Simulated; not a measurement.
# Timings for Ti4Ta: PBE and r²SCAN

The system is a crystal of composition Ti4Ta. A run at the r²SCAN level (10 atoms, 12×12×2 k mesh) finished in 7.6 min, on 1 thread of an Intel Xeon at 2.7 GHz. Every run below took under ten minutes.

Cell: 10 atoms, space group Cmcm, edges of 2.910, 2.910 and 23.638 Å, angles of 90°, 90° and 118.6°, 17.57 Å³ per atom. Single points with forces and stress, computed with an electronic-structure code. Settings: no spin polarisation. Hardware for each run: 1 thread of an Intel Xeon at 2.7 GHz.

| Method | Basis | k mesh | Gap (eV) | Pressure (GPa) | Largest force (eV/Å) | Wall time | Notes |
| --- | --- | --- | --- | --- | --- | --- | --- |
| PBE | PAW, 420 eV | 8×8×1 | none | 0.2 | 0.038 | 15 s |  |
| r²SCAN | PAW, 500 eV | 12×12×2 | none | −0.9 | 0.037 | 7.6 min | also bands on a path, DOS, Bader charges, populations and fields on a grid |

No cost ratio is given, since the runs differ in settings.

The r²SCAN run was launched with `dft run input.yaml --threads 1 --pin off --max-ram 2560MiB --backend cpu --events-out ev --progress --plain --runs-dir out`.

Each time is the wall time of a single run on a host shared with other jobs, which makes it rough. The program was a development build of December 2026, and later builds may differ in speed. The results hold for the settings shown, and need not be converged.
